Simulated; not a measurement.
Timings for GaNH6: PBE, CCSD(T) and more

GaNH6 has 8 atoms, and is taken here as neutral and with spin multiplicity 1. A run at the CCSD(T)/def2-TZVPP level (163 basis functions) took 26 s, on 2 threads of an Intel Xeon Platinum 8375C (Ice Lake). Every run below took under a minute.

Neighbour distances: Ga–N 2.15 Å, Ga–H 1.58 Å, N–H 1.01 Å. Single points, computed with an electronic-structure code. Hardware for each run: 2 threads of an Intel Xeon Platinum 8375C (Ice Lake).

Method     Basis                       Energy (hartree)  Correlation energy (hartree)  HOMO–LUMO gap (eV)  Wall time  Notes
LDA        def2-TZVPP (163 functions)  −1979.69952       –                             –                   0.90 s
PBE-D4     def2-TZVPP (163 functions)  −1982.86763       –                             –                   1.6 s
B97M-V     def2-TZVPP (163 functions)  −1982.86754       –                             –                   7.0 s
r²SCAN-D4  def2-TZVPP (163 functions)  −1983.19528       –                             –                   3.2 s
HF         STO-3G (29 functions)       −1958.09840       –                             –                   0.20 s
B3LYP-D4   def2-TZVPP (163 functions)  −1983.30643       –                             –                   2.4 s
PBE0-D4    def2-TZVPP (163 functions)  −1982.91771       –                             7.22                2.3 s
ωB97M-V    def2-TZVPP (163 functions)  −1983.09105       –                             –                   6.5 s
B2PLYP     def2-TZVPP (163 functions)  −1982.82213       –                             –                   4.4 s      10 frozen orbitals
MP2        def2-QZVPP (326 functions)  −1982.01046       −0.75134                      –                   15 s       10 frozen orbitals
RPA@PBE    def2-TZVPP (163 functions)  −1981.98641       −0.81270                      –                   3.1 s      10 frozen orbitals
CCSD(T)    def2-TZVPP (163 functions)  −1981.74343       −0.52784                      –                   26 s       10 frozen orbitals

With matching settings and hardware, B2PLYP/def2-TZVPP took about 2.8 times as long as PBE-D4/def2-TZVPP, RPA@PBE/def2-TZVPP about 2.0 times and CCSD(T)/def2-TZVPP about 17 times. No ratio to PBE-D4/def2-TZVPP is drawn for MP2/def2-QZVPP, since the runs differ in settings.

The CCSD(T)/def2-TZVPP run was launched with:
    dft run in.yaml --threads 2 --pin off --events-out ev --progress --plain --max-ram 4352MiB

Each time is the wall time of a single run on a host shared with other jobs, which makes it rough. The program was a development build of December 2026, and later builds may differ in speed. Unless noted, its times include a search for a lower state from other starts. The results hold for the settings shown, and need not be converged.
